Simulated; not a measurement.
# Cu3O2: results and run times by method

Cu3O2 has 5 atoms, and is taken here with a charge of +1 and with spin multiplicity 1. A run at the CCSD(T)/def2-TZVP level (197 basis functions) needed 3.6 min, on 4 threads of an Arm Neoverse V1, building on an earlier run.

Neighbour distances: Cu–Cu 2.42 to 2.97 Å, Cu–O 1.78 to 1.87 Å. Single points, run with an electronic-structure code. Settings: no search from other starts. Each one ran with 4 threads of an Arm Neoverse V1.

| Method | Basis | Energy (hartree) | Correlation energy (hartree) | HOMO–LUMO gap (eV) | Wall time | Notes |
| --- | --- | --- | --- | --- | --- | --- |
| LDA | def2-TZVP (197 functions) | −5062.47830 | – | 0.20 | 1.9 s | started from an earlier run |
| PBE-D4 | def2-TZVP (197 functions) | −5070.93796 | – | 0.30 | 3.8 s | started from an earlier run; also forces |
| B97M-V | def2-TZVP (197 functions) | −5070.73280 | – | 0.81 | 12 s | started from an earlier run |
| r²SCAN-D4 | def2-TZVP (197 functions) | −5071.69938 | – | 0.61 | 7.5 s | started from an earlier run |
| HF | STO-3G (64 functions) | −5008.54490 | – | 5.62 | 3.8 s |  |
| PBE0-D4 | def2-TZVP (197 functions) | −5070.88030 | – | 2.93 | 7.5 s | started from an earlier run |
| r²SCANh-D4 | def2-TZVP (197 functions) | −5071.60703 | – | 1.62 | 9.5 s | started from an earlier run |
| RPA@PBE | def2-TZVP (197 functions) | −5068.41139 | −2.38296 | – | 20 s | 29 frozen orbitals; started from an earlier run |
| CCSD(T) | def2-TZVP (197 functions) | −5067.94239 | −1.73342 | – | 3.6 min | 29 frozen orbitals; started from an earlier run |

No ratio to PBE-D4/def2-TZVP is drawn for the higher levels, since the runs differ in settings.

The CCSD(T)/def2-TZVP run was launched with `dft run in.yaml --threads 4 --pin off --events-out ev --progress --plain --max-ram 4787MiB`.

Times are wall-clock times, each measured once on a shared host, where other jobs can slow it. The times of the program are those of a development build of December 2026. The results hold for the settings shown, and need not be converged.
